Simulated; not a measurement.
# How long does r²SCAN take for C4H9NO2?

C4H9NO2 (SMILES COCC(=N)CO) has 16 atoms, and is taken here as neutral and with spin multiplicity 1. A run at the r²SCAN-D4/def2-SVP level (143 basis functions) finished in 1.7 s, on 4 threads of an Arm Neoverse V2. Every run below took under ten seconds.

Neighbour distances include: C–O 1.40 to 1.41 Å, C–N 1.26 Å, C–C 1.50 to 1.52 Å, O–H 0.97 Å. Single points, run with an electronic-structure code. Hardware for each run: 4 threads of an Arm Neoverse V2.

| Method | Basis | Energy (hartree) | Wall time | Notes |
| --- | --- | --- | --- | --- |
| r²SCAN-D4 | def2-SVP (143 functions) | −362.52705 | 1.7 s | no search from other starts |
| HF | STO-3G (44 functions) | −356.23208 | 0.16 s |  |

No cost ratio is given, since the runs differ in settings.

The r²SCAN-D4/def2-SVP run was launched with `dft run input.yaml --threads 4 --pin off --max-ram 7830MiB --events-out events.jsonl --progress --plain --runs-dir runs`.

Times are wall-clock times, each measured once on a host shared with other jobs, which makes it rough. The program was a development build of December 2026, and later builds may differ in speed. Unless noted, its times include a search for a lower state from other starts. The results hold for the settings shown, and need not be converged.
